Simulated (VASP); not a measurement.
# Ag6N2Se2O6: results and run times by method

The system is a disordered cell of composition Ag6N2Se2O6. A run at the r²SCAN level (16 atoms, 3×3×3 k mesh) needed 19 min in VASP, with 1 MPI rank on an Intel Xeon Platinum 8488C (Sapphire Rapids).

Cell: 16 atoms, edges of 5.209, 7.866 and 6.660 Å, angles of 94.7°, 75.9° and 92.7°, 16.48 Å³ per atom. Single point with forces, stress and fields on a grid, computed with VASP 6.6.1. Settings: plane waves to 520 eV with PAW (Ag, N, O, Se); a 3×2×3 k mesh; no spin polarisation. PBE took 6.0 min with 1 MPI rank on an Intel Xeon (Emerald Rapids). Result: no gap, pressure −8.4 GPa, largest force 4.562 eV/Å.

The forces show that the atoms are well away from equilibrium.

Another structure of this composition: 16 atoms, edges of 5.980, 7.351 and 5.903 Å, angles of 92°, 90.4° and 83°, 16.09 Å³ per atom. Single point with forces and stress, run with VASP 6.6.1. Settings: plane waves to 580 eV with PAW (Ag, N, O, Se); a 3×3×3 k mesh; no spin polarisation. r²SCAN took 19 min with 1 MPI rank on an Intel Xeon Platinum 8488C (Sapphire Rapids). Result: no gap, pressure −13.1 GPa, largest force 2.730 eV/Å.

The forces show that the atoms are well away from equilibrium. The time of r²SCAN includes a first step with PBE, which took 6.5 min. A busy host probably lengthened the run of r²SCAN.

Each step of the r²SCAN run was launched with `mpirun -np 1 vasp_std > vasp.out`.

Each time is the wall time of a single run on a host shared with other jobs, which makes it rough. Results belong to these settings; their convergence is not shown here.
